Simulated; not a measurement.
Mo24HTe47: results and run times by method

The system is a supercell of composition Mo24HTe47 with a charge of +1 per cell. A run at the HSE06 level (72 atoms, 1×1×1 shifted k mesh) needed 66 s, on one NVIDIA H100 GPU and 4 threads of an AMD EPYC 7R13 (Zen 3), building on an earlier run.

Cell: 72 atoms, edges of 12.031, 12.031 and 13.773 Å, angles of 90°, 90° and 120°, 23.98 Å³ per atom. Single points with forces, computed with an electronic-structure code. Settings: no spin polarisation. Hardware for each run: one NVIDIA H100 GPU and 4 threads of an AMD EPYC 7R13 (Zen 3).

Method  Basis                         k mesh         Gap (eV)  Largest force (eV/Å)  Wall time  Notes
PBE     PAW (an earlier set), 420 eV  2×2×2 shifted  0.52      0.069                 22 s       started from an earlier run; also populations and analysis of states
r²SCAN  PAW (an earlier set), 500 eV  2×2×2 shifted  0.62      0.278                 17 s
HSE06   PAW (an earlier set), 420 eV  1×1×1 shifted  1.10      0.559                 66 s       started from an earlier run; also populations and analysis of states

No ratio to PBE is drawn for r²SCAN or HSE06, since the runs differ in settings.

Each time is the wall time of a single run on a shared host, where other jobs can slow it. Other jobs may have used the GPU too. The times of the program are those of a development build of December 2026. Gaps lie between the cell's highest filled and lowest empty level on the k mesh. The results hold for the settings shown, and need not be converged.
